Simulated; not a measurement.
# How long does CCSD(T) take for CH6AlFOSi?

CH6AlFOSi (SMILES [CH3][Al]([F])[O][SiH3]) has 11 atoms, and is taken here as neutral and with spin multiplicity 1. A run at the CCSD(T)/def2-SVP level (108 basis functions) took 9.3 s, on 2 threads of an Arm Neoverse V1. Every run below took under a minute.

Neighbour distances include: Al–F 1.67 Å, Si–O 1.65 Å, Al–O 1.69 Å, Al–C 1.93 Å. Single points, run with an electronic-structure code. Hardware for each run: 2 threads of an Arm Neoverse V1.
- PBE0 (def2-TZVPD, 257 functions; also forces): 11 s; energy −748.53724 hartree, HOMO–LUMO gap 7.88 eV, dipole 1.83 D
- MP2 (def2-TZVPP, 261 functions; 13 frozen orbitals): 6.0 s; energy −747.69570 hartree, correlation energy −0.86487 hartree
- CCSD(T) (def2-SVP, 108 functions; 13 frozen orbitals): 9.3 s; energy −747.10194 hartree, correlation energy −0.73308 hartree

No ratio to PBE0/def2-TZVPD is drawn for MP2/def2-TZVPP or CCSD(T)/def2-SVP, since the runs differ in settings.

Another geometry was used too. Neighbour distances include: Al–F 1.65 Å, Si–O 1.63 Å, Al–O 1.67 Å, Al–C 1.98 Å. Single point, run with an electronic-structure code. Settings: def2-SVP (108 functions); no search from other starts. r²SCAN-D4 took 1.9 s on 2 threads of an Arm Neoverse V1. Result: energy −748.38573 hartree.

The CCSD(T)/def2-SVP run was launched with `dft run input.yaml --threads 2 --pin off --max-ram 4350MiB --events-out events.jsonl --progress --plain --runs-dir runs`.

Times are wall-clock times, each measured once on a host shared with other jobs, which makes it rough. The times of the program are those of a development build of December 2026. Unless noted, its times include a search for a lower state from other starts. Results belong to these settings; their convergence is not shown here.
